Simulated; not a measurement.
What HF and r²SCAN cost for AlSi2H3

AlSi2H3 (SMILES [AlH2][SiH]=[Si]) has 6 atoms, and is taken here as neutral and with spin multiplicity 1. A run at the r²SCAN-D4/def2-SVP level (69 basis functions) finished in 2.0 s, on 1 thread of an Arm Neoverse V1.

Neighbour distances: Si–Si 2.20 Å, Al–Si 2.39 Å, Si–H 1.59 Å, Al–H 1.58 to 1.59 Å. Single points, run with an electronic-structure code. Each run used 1 thread of an Arm Neoverse V1.

Method     Basis                    Energy (hartree)  Wall time  Notes
r²SCAN-D4  def2-SVP (69 functions)  −822.75307        2.0 s      no search from other starts
HF         STO-3G (30 functions)    −811.75592        0.14 s

No ratio is drawn from the two times, since the runs differ in settings.

The r²SCAN-D4/def2-SVP run was launched with:
    dft run input.yaml --threads 1 --pin off --max-ram 2610MiB --events-out events.jsonl --progress --plain --runs-dir runs

Times are wall-clock times, each measured once on a host shared with other jobs, which makes it rough. The times of the program are those of a development build of December 2026. Unless noted, its times include a search for a lower state from other starts. Results belong to these settings; their convergence is not shown here.
